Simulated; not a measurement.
# C3H2NaO: results and run times by method

C3H2NaO has 7 atoms, and is taken here as neutral and with spin multiplicity 2. A run at the r²SCAN-D4/def2-SVP level (81 basis functions) finished in 5.4 s, on 2 threads of an Intel Xeon at 2.5 GHz (Skylake/Cascade Lake).

Neighbour distances: Na–C 2.29 Å, C–O 1.18 Å, C–C 1.26 to 1.29 Å. No bond of normal length joins C3NaO, H and H, which come within 0.79 Å. Single points, run with an electronic-structure code. Settings: unrestricted. Hardware for each run: 2 threads of an Intel Xeon at 2.5 GHz (Skylake/Cascade Lake).
- r²SCAN-D4 (def2-SVP, 81 functions; no search from other starts): 5.4 s; energy −352.54531 hartree
- HF (STO-3G, 31 functions): 1.9 s; energy −346.85401 hartree

No cost ratio is given, since the runs differ in settings. ⟨S²⟩ of the unrestricted determinant reaches 1.32, against 0.75 for a pure spin state.

The r²SCAN-D4/def2-SVP run was launched with `dft run input.yaml --threads 2 --pin off --max-ram 4350MiB --events-out events.jsonl --progress --plain --runs-dir runs`.

Times are wall-clock times, each measured once on a shared host, where other jobs can slow it. The times of the program are those of a development build of December 2026. Unless noted, its times include a search for a lower state from other starts. Results belong to these settings; their convergence is not shown here.
